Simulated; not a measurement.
What PBE and CCSD(T) cost for C2H9N3W

C2H9N3W has 15 atoms, and is taken here as neutral and with spin multiplicity 1. A run at the CCSD(T)/def2-SVP level (147 basis functions) finished in 3.5 s, on one NVIDIA H100 GPU and 2 threads of an AMD EPYC 7R13 (Zen 3), building on an earlier run. Every run below took under a minute.

Neighbour distances include: W–N 1.97 Å, W–C 1.76 Å, C–C 1.47 Å, N–H 1.02 Å. Single points, computed with an electronic-structure code. Settings: no search from other starts; core potential; started from an earlier run.

Method        Basis                      Energy (hartree)  Correlation energy (hartree)  HOMO–LUMO gap (eV)  Dipole (D)  Wall time  Hardware                                            Notes
LDA           def2-TZVP (249 functions)  −310.94782        –                             4.00                –           2.1 s      2 threads, AMD EPYC 7R13 (Zen 3)
PBE-D4        def2-TZVP (249 functions)  −312.90364        –                             4.11                1.60        4.3 s      2 threads, AMD EPYC 7R13 (Zen 3)                    also forces
r²SCAN-D4     def2-TZVP (249 functions)  −313.05108        –                             4.56                –           6.5 s      2 threads, AMD EPYC 7R13 (Zen 3)
CAM-B3LYP-D4  def2-TZVP (249 functions)  −312.97770        –                             8.01                –           6.5 s      2 threads, AMD EPYC 7R13 (Zen 3)
PBE0-D4       def2-TZVP (249 functions)  −312.85405        –                             5.97                –           5.5 s      2 threads, AMD EPYC 7R13 (Zen 3)
ωB97X-V       def2-TZVP (249 functions)  −313.02308        –                             10.01               –           14 s       2 threads, AMD EPYC 7R13 (Zen 3)
MP2           def2-TZVP (249 functions)  −312.25586        −1.42393                      –                   –           7.5 s      2 threads, AMD EPYC 7R13 (Zen 3)                    5 frozen orbitals
RPA@PBE       def2-TZVP (249 functions)  −312.86749        −2.11654                      –                   –           11 s       2 threads, AMD EPYC 7R13 (Zen 3)                    5 frozen orbitals
CCSD(T)       def2-SVP (147 functions)   −311.76528        −1.23778                      –                   –           3.5 s      1 × NVIDIA H100 + 2 threads, AMD EPYC 7R13 (Zen 3)  5 frozen orbitals

No ratio to PBE-D4/def2-TZVP is drawn for the higher levels, since the runs differ in hardware or settings.

The CCSD(T)/def2-SVP run was launched with:
    dft run in.yaml --threads 2 --pin off --events-out ev --progress --plain --max-ram 20480MiB --backend cuda --devices 0, --max-vram 18GiB

Times are wall-clock times, each measured once on a shared host, where other jobs can slow it. Other jobs may have used the GPU too. The program was a development build of December 2026, and later builds may differ in speed. Results belong to these settings; their convergence is not shown here.
